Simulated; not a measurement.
# How long does r²SCAN take for GaGeSiH4?

GaGeSiH4 has 7 atoms, and is taken here as neutral and with spin multiplicity 2. A run at the r²SCAN-D4/def2-SVP level (102 basis functions) finished in 3.6 s, on 2 threads of an Arm Neoverse V2.

Neighbour distances: Ge–Si 2.47 Å, Si–H 1.52 Å. No bond of normal length joins Ga, GeSiH2, H and H, which come within 1.91 Å. Single points, computed with an electronic-structure code. Settings: unrestricted. Each run used 2 threads of an Arm Neoverse V2.
- r²SCAN-D4 (def2-SVP, 102 functions; no search from other starts): 3.6 s; energy −4293.02530 hartree
- HF (STO-3G, 49 functions): 8.7 s; energy −4240.43906 hartree

No cost ratio is given, since the runs differ in settings. ⟨S²⟩ of the unrestricted determinant reaches 1.51, against 0.75 for a pure spin state.

The r²SCAN-D4/def2-SVP run was launched with `dft run input.yaml --threads 2 --pin off --max-ram 4350MiB --events-out events.jsonl --progress --plain --runs-dir runs`.

Each time is the wall time of a single run on a shared host, where other jobs can slow it. The times of the program are those of a development build of December 2026. Unless noted, its times include a search for a lower state from other starts. Results belong to these settings; their convergence is not shown here.
